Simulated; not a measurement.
# How long does HSE06 take for BeIn30O48?

The system is a supercell of composition BeIn30O48 with a charge of −4 per cell. A run at the HSE06 level (79 atoms, 1×1×1 k mesh) took 86 s, on 8 threads of an Intel Xeon 6975P-C (Granite Rapids). Every run below took under five minutes.

Cell: 79 atoms, edges of 10.289 Å, angles of 90°, 13.79 Å³ per atom. Single points with forces, computed with an electronic-structure code. Settings: no spin polarisation. Each run used 8 threads of an Intel Xeon 6975P-C (Granite Rapids).

| Method | Basis | k mesh | Gap (eV) | Largest force (eV/Å) | Wall time |
| --- | --- | --- | --- | --- | --- |
| PBE | PAW (an earlier set), 420 eV | 1×1×1 shifted | 1.77 | 0.060 | 11 s |
| r²SCAN | PAW (an earlier set), 500 eV | 1×1×1 | 1.27 | 0.367 | 8.5 s |
| HSE06 | PAW (an earlier set), 420 eV | 1×1×1 | 2.26 | 0.597 | 86 s |

No ratio to PBE is drawn for r²SCAN or HSE06, since the runs differ in settings.

The HSE06 run was launched with `dft run input.yaml --threads 8 --pin off --max-ram 19783MiB --backend cpu --events-out ev --progress --plain --runs-dir out`.

Times are wall-clock times, each measured once on a shared host, where other jobs can slow it. The times of the program are those of a development build of December 2026. Gaps lie between the cell's highest filled and lowest empty level on the k mesh. Results belong to these settings; their convergence is not shown here.
